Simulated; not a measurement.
# How long does r²SCAN take for CH4F2SiSn?

CH4F2SiSn (SMILES [H][Sn]([F])=[Si](C)F) has 9 atoms, and is taken here as neutral and with spin multiplicity 1. A run at the r²SCAN-D4/def2-SVP level (106 basis functions) took 1.1 s, on 2 threads of an Intel Xeon 6975P-C (Granite Rapids). Every run below took under ten seconds.

Neighbour distances include: Sn–Si 2.88 Å, Sn–F 2.11 Å, Si–F 1.65 Å, Si–C 1.91 Å. Single points, computed with an electronic-structure code. Each one ran with 2 threads of an Intel Xeon 6975P-C (Granite Rapids).
- r²SCAN-D4 (def2-SVP, 106 functions; no search from other starts; core potential): 1.1 s; energy −743.64757 hartree, HOMO–LUMO gap 1.01 eV
- HF (STO-3G, 55 functions): 0.56 s; energy −6484.55675 hartree

No ratio is drawn from the two times, since the runs differ in settings.

The r²SCAN-D4/def2-SVP run was launched with `dft run input.yaml --threads 2 --pin off --max-ram 4350MiB --events-out events.jsonl --progress --plain --runs-dir runs`.

Times are wall-clock times, each measured once on a shared host, where other jobs can slow it. The program was a development build of December 2026, and later builds may differ in speed. Unless noted, its times include a search for a lower state from other starts. Results belong to these settings; their convergence is not shown here.
